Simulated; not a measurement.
Cs5: results and run times by method

Cs5 has 5 atoms, and is taken here with a charge of +1 and with spin multiplicity 5, which need not be its ground state. A run at the RPA@PBE/def2-TZVP level (145 basis functions) needed 9.5 s, on 4 threads of an Arm Neoverse V2, building on an earlier run. Every run below took under a minute.

Neighbour distances: Cs–Cs 5.34 to 5.66 Å. Single points, run with an electronic-structure code. Settings: def2-TZVP (145 functions); unrestricted; no search from other starts; core potential; started from an earlier run. Hardware for each run: 4 threads of an Arm Neoverse V2.

Method    Energy (hartree)  Correlation energy (hartree)  Wall time  Notes
LDA       −100.27155        –                             2.6 s
PBE       −100.64897        –                             6.0 s
B97M-V    −100.67879        –                             43 s
r²SCAN    −100.66406        –                             14 s
LC-ωPBE   −100.71603        –                             19 s
PBE0      −100.61336        –                             7.5 s
r²SCANh   −100.62969        –                             16 s
PBE-QIDH  −100.30580        –                             16 s       no frozen orbitals
MP2       −99.70395         −0.51967                      2.7 s      no frozen orbitals
RPA@PBE   −99.98451         −0.82070                      9.5 s      no frozen orbitals

No ratio to PBE is drawn for the higher levels, because of a start from an earlier run.

The RPA@PBE run was launched with:
    dft run in.yaml --threads 4 --pin off --events-out ev --progress --plain --max-ram 3916MiB

Each time is the wall time of a single run on a shared host, where other jobs can slow it. The program was a development build of December 2026, and later builds may differ in speed. The results hold for the settings shown, and need not be converged.
